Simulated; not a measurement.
# Timings for CaSi17N24: PBE, HSE06 and more

The system is a supercell of composition CaSi17N24. A run at the HSE06 level (42 atoms, 1×1×1 shifted k mesh) needed 41 s, on 8 threads of an Arm Neoverse V1, building on an earlier run.

Cell: 42 atoms, edges of 7.663, 7.663 and 8.778 Å, angles of 90°, 90° and 120°, 10.63 Å³ per atom. Single points with forces, computed with an electronic-structure code. Settings: a 1×1×1 shifted k mesh; no spin polarisation. Each run used 8 threads of an Arm Neoverse V1.
- PBE (plane waves to 420 eV with PAW (an earlier set); started from an earlier run): 1.7 s; gap 0.29 eV, largest force 0.019 eV/Å
- r²SCAN (plane waves to 500 eV with PAW (an earlier set)): 7.6 s; gap 0.33 eV, largest force 0.290 eV/Å
- HSE06 (plane waves to 420 eV with PAW (an earlier set); started from an earlier run; also populations and analysis of states): 41 s; gap 0.87 eV, largest force 0.976 eV/Å

No ratio to PBE is drawn for r²SCAN or HSE06, since the runs differ in settings. From PBE to HSE06 the gap goes from 0.29 to 0.87 eV. At one k point in this cell, the results of HSE06 may be off.

The HSE06 run was launched with `dft run input.yaml --threads 8 --pin off --max-ram 18841MiB --backend cpu --events-out ev --progress --plain --runs-dir out`.

Times are wall-clock times, each measured once on a host shared with other jobs, which makes it rough. The times of the program are those of a development build of December 2026. Gaps lie between the cell's highest filled and lowest empty level on the k mesh. The 1×1×1 mesh is coarse, and a denser one would cost more. Results belong to these settings; their convergence is not shown here.
